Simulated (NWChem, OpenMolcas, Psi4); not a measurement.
What CCSD(T) cost for SiHSBr

SiHSBr (SMILES S[Si]Br) has 4 atoms, and is taken here as neutral and with spin multiplicity 1. A run at the CCSD(T)/def2-SVPD level (100 basis functions) needed 2.4 min in OpenMolcas, on 1 thread of an Intel Xeon Platinum 8488C (Sapphire Rapids).

Neighbour distances: Si–Br 2.26 Å, Si–S 2.13 Å, S–H 1.35 Å. Single points, computed with OpenMolcas 26.06. Each run used 1 thread of an Intel Xeon Platinum 8488C (Sapphire Rapids).

Method   Basis                      Energy (hartree)  Correlation energy (hartree)  HOMO–LUMO gap (eV)  Dipole (D)  Wall time  Notes
HF       def2-SVP (73 functions)    −3258.97490       –                             10.05               2.22        5.4 s      also forces
B3LYP    6-31G** (73 functions)     −3262.20251       –                             4.22                2.15        17 s       also forces
M06-2X   def2-SVP (73 functions)    −3261.97065       –                             6.35                2.15        14 s       also forces
PBE0     def2-SVP (73 functions)    −3261.40105       –                             4.59                1.95        12 s       also forces
MP2      STO-3G (37 functions)      −3224.11967       −0.06172                      –                   –           2.5 s      19 frozen orbitals; also forces
CCSD(T)  def2-SVPD (100 functions)  −3259.49268       −0.50552                      –                   –           2.4 min    19 frozen orbitals; Cholesky decomposition

With matching settings and hardware, PBE0/def2-SVP took about 2.3 times as long as HF/def2-SVP. No ratio to HF/def2-SVP is drawn for B3LYP/6-31G**, MP2/STO-3G or CCSD(T)/def2-SVPD, since the runs differ in settings.

The geometry is the same as above. Single points, computed with Psi4 1.11. Settings: def2-SVPD (100 functions). Each one ran with 1 thread of an AMD EPYC 9R45 (Zen 5).

Method      Energy (hartree)  Correlation energy (hartree)  HOMO–LUMO gap (eV)  Dipole (D)  Notes
ωB97X-V     −3261.62199       –                             8.81                1.85
DSD-PBEP86  −3260.49357       –                             –                   –           19 frozen orbitals; density fitting for correlation
MP3         −3259.47053       −0.48336                      –                   –           19 frozen orbitals

No ratio to ωB97X-V is drawn for DSD-PBEP86 or MP3, since the runs differ in settings.

Neighbour distances: Si–Br 2.26 Å, Si–S 2.13 Å, S–H 1.35 Å. Single points, computed with NWChem 7.3.0.

Method        Basis                    Energy (hartree)  Correlation energy (hartree)  Dipole (D)  Hardware                                               Notes
TPSS-D3(0)    pcseg-1                  −3262.11547       –                             –           1 thread, Intel Xeon Platinum 8488C (Sapphire Rapids)
B3LYP-D3(BJ)  def2-SVP (73 functions)  −3262.02991       –                             1.89        1 thread, Intel Xeon 6975P-C (Granite Rapids)
MP2           3-21G (50 functions)     −3243.74715       −0.13299                      –           1 thread, Intel Xeon Platinum 8488C (Sapphire Rapids)  19 frozen orbitals

No ratio to TPSS-D3(0)/pcseg-1 is drawn for B3LYP-D3(BJ)/def2-SVP or MP2/3-21G, since the runs differ in hardware or settings.

The CCSD(T)/def2-SVPD run was launched with:
    pymolcas calc.input > calc.log

Each time is the wall time of a single run on a shared host, where other jobs can slow it. Results belong to these settings; their convergence is not shown here.
